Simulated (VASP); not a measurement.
# Timings for CeAlSi: PBEsol and r²SCAN

The system is a crystal of composition CeAlSi. A run at the r²SCAN level (6 atoms, 10×10×10 k mesh) took 52 min in VASP, with 4 MPI ranks on an AMD EPYC 9R45 (Zen 5).

Cell: 6 atoms, space group I4_1md, edges of 7.835 Å, angles of 149.3°, 149.3° and 44°, 20.86 Å³ per atom. Single point with forces, stress and populations, run with VASP 6.6.1. Settings: plane waves to 500 eV with PAW (Al, Ce, Si); a 9×9×9 k mesh; spin-polarised. PBEsol took 37 min with 1 MPI rank on an AMD EPYC (Zen 5). Result: no gap, pressure −0.2 GPa, net moment 1.67 μB.

Another cell: 6 atoms, space group I4_1md, edges of 7.936 Å, angles of 149°, 149° and 44.4°, 21.99 Å³ per atom. Single point with forces, stress and populations, computed with VASP 6.6.1. Settings: plane waves to 520 eV with PAW (Al, Ce, Si); a 10×10×10 k mesh; spin-polarised. r²SCAN took 52 min with 4 MPI ranks on an AMD EPYC 9R45 (Zen 5). Result: no gap, pressure −0.3 GPa, net moment 2.05 μB.

The time of r²SCAN includes a first step with PBE, which took 11 min.

Each step of the r²SCAN run was launched with `mpirun -np 4 vasp_std > vasp.out`.

Each time is the wall time of a single run on a host shared with other jobs, which makes it rough. Some runs may not have reached the lowest state. The results hold for the settings shown, and need not be converged.
